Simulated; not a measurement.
# How long does r²SCAN take for C2H2LiNa?

C2H2LiNa (SMILES C=[C+][Li-][Na]) has 6 atoms, and is taken here as neutral and with spin multiplicity 1. A run at the r²SCAN-D4/def2-SVP level (62 basis functions) finished in 1.5 s, on 1 thread of an Arm Neoverse V2.

Neighbour distances: Na–Li 2.66 Å, C–C 1.31 Å, Li–C 1.96 Å, C–H 1.09 Å. Single points, computed with an electronic-structure code. Hardware for each run: 1 thread of an Arm Neoverse V2.
- r²SCAN-D4 (def2-SVP, 62 functions; no search from other starts): 1.5 s; energy −246.90085 hartree
- HF (STO-3G, 26 functions): 0.10 s; energy −243.03032 hartree

No ratio is drawn from the two times, since the runs differ in settings.

The r²SCAN-D4/def2-SVP run was launched with `dft run input.yaml --threads 1 --pin off --max-ram 2610MiB --events-out events.jsonl --progress --plain --runs-dir runs`.

Times are wall-clock times, each measured once on a shared host, where other jobs can slow it. The times of the program are those of a development build of December 2026. Unless noted, its times include a search for a lower state from other starts. The results hold for the settings shown, and need not be converged.
